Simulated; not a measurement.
The cost of calculations on InBHOF

InBHOF has 5 atoms, and is taken here as neutral and with spin multiplicity 1. A run at the r²SCAN-D4/def2-SVP level (73 basis functions) needed 2.7 s, on 1 thread of an Intel Xeon at 2.5 GHz (Skylake/Cascade Lake).

Neighbour distances include: In–O 2.41 Å, In–B 2.43 Å, B–F 1.37 Å, B–O 1.41 Å. Single points, computed with an electronic-structure code. Each one ran with 1 thread of an Intel Xeon at 2.5 GHz (Skylake/Cascade Lake).

Method     Basis                    Energy (hartree)  HOMO–LUMO gap (eV)  Wall time  Notes
r²SCAN-D4  def2-SVP (73 functions)  −390.54337        2.41                2.7 s      no search from other starts; core potential
HF         STO-3G (43 functions)    −5879.71810       –                   1.2 s

No ratio is drawn from the two times, since the runs differ in settings.

The r²SCAN-D4/def2-SVP run was launched with:
    dft run input.yaml --threads 1 --pin off --max-ram 2610MiB --events-out events.jsonl --progress --plain --runs-dir runs

Times are wall-clock times, each measured once on a host shared with other jobs, which makes it rough. The times of the program are those of a development build of December 2026. Unless noted, its times include a search for a lower state from other starts. Results belong to these settings; their convergence is not shown here.
